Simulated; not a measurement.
# How long does CCSD(T) take for YNH2ClF?

YNH2ClF has 6 atoms, and is taken here with a charge of +1 and with spin multiplicity 2. A run at the CCSD(T)/def2-SVP level (87 basis functions) needed 65 s, on 1 thread of an Intel Xeon 6975P-C (Granite Rapids). Every run below took under five minutes.

Neighbour distances: Y–Cl 2.48 Å, Y–F 1.99 Å, Y–N 2.12 Å, N–H 1.01 Å. Single points, computed with an electronic-structure code. Settings: def2-SVP (87 functions); unrestricted; core potential. Each one ran with 1 thread of an Intel Xeon 6975P-C (Granite Rapids).

| Method | Energy (hartree) | Correlation energy (hartree) | Wall time | Notes |
| --- | --- | --- | --- | --- |
| BLYP | −653.86708 | – | 29 s |  |
| PBE | −653.57960 | – | 25 s |  |
| r²SCAN | −653.83989 | – | 38 s |  |
| HF | −652.09340 | – | 3.3 s |  |
| B3LYP | −653.94622 | – | 28 s |  |
| BHLYP | −653.77999 | – | 9.9 s |  |
| PBE0 | −653.59712 | – | 20 s |  |
| MP2 | −652.71581 | −0.62241 | 5.4 s | 7 frozen orbitals |
| CCSD(T) | −652.76217 | −0.66877 | 65 s | 7 frozen orbitals |

No ratio to PBE is drawn for the higher levels, because of different settings or searches for a lower state. MP2 gives 93 % of the correlation energy of CCSD(T).

The CCSD(T) run was launched with `dft run molecule.yaml --threads 1 --pin off --max-ram 2610MiB --events-out events.jsonl --progress --plain --runs-dir runs`.

Each time is the wall time of a single run on a shared host, where other jobs can slow it. The program was a development build of December 2026, and later builds may differ in speed. Unless noted, its times include a search for a lower state from other starts. The results hold for the settings shown, and need not be converged.
